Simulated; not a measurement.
# Si2PH2F at 2 levels of theory: results, times and hardware

Si2PH2F has 6 atoms, and is taken here with a charge of +1 and with spin multiplicity 2. A run at the r²SCAN-D4/def2-SVP level (78 basis functions) took 4.2 s, on 1 thread of an Intel Xeon at 2.7 GHz. Every run below took under ten seconds.

Neighbour distances: Si–P 2.20 to 2.25 Å, Si–F 1.60 Å, P–H 1.40 Å, Si–H 1.46 Å. Single points, run with an electronic-structure code. Settings: unrestricted. Each one ran with 1 thread of an Intel Xeon at 2.7 GHz.
- r²SCAN-D4 (def2-SVP, 78 functions; no search from other starts): 4.2 s; energy −1020.56267 hartree
- HF (STO-3G, 34 functions): 2.2 s; energy −1007.07808 hartree

No cost ratio is given, since the runs differ in settings. ⟨S²⟩ of the unrestricted determinant reaches 0.91, against 0.75 for a pure spin state.

The r²SCAN-D4/def2-SVP run was launched with `dft run input.yaml --threads 1 --pin off --max-ram 2610MiB --events-out events.jsonl --progress --plain --runs-dir runs`.

Each time is the wall time of a single run on a shared host, where other jobs can slow it. The program was a development build of December 2026, and later builds may differ in speed. Unless noted, its times include a search for a lower state from other starts. Results belong to these settings; their convergence is not shown here.
